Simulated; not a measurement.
# CH4MgO: results and run times by method

CH4MgO has 7 atoms, and is taken here as neutral and with spin multiplicity 3, which need not be its ground state. A run at the PBE0-D4/def2-TZVP level (118 basis functions) took 3.0 s, on 4 threads of an Arm Neoverse V2. Every run below took under ten seconds.

Neighbour distances: Mg–O 1.76 Å, Mg–C 2.07 Å, O–H 0.95 Å, C–H 1.09 Å. Single points, run with an electronic-structure code. Settings: def2-TZVP (118 functions); unrestricted; no search from other starts. Each one ran with 4 threads of an Arm Neoverse V2.

| Method | Energy (hartree) | Wall time | Notes |
| --- | --- | --- | --- |
| PBE-D4 | −315.47258 | 2.4 s | started from an earlier run |
| r²SCAN-D4 | −315.64218 | 6.5 s | started from an earlier run |
| PBE0-D4 | −315.48617 | 3.0 s |  |

No ratio to PBE-D4 is drawn for r²SCAN-D4 or PBE0-D4, because of different settings or a start from an earlier run.

The PBE0-D4 run was launched with `dft run in.yaml --threads 4 --pin off --events-out ev --progress --plain --max-ram 3916MiB`.

Each time is the wall time of a single run on a shared host, where other jobs can slow it. The program was a development build of December 2026, and later builds may differ in speed. The results hold for the settings shown, and need not be converged.
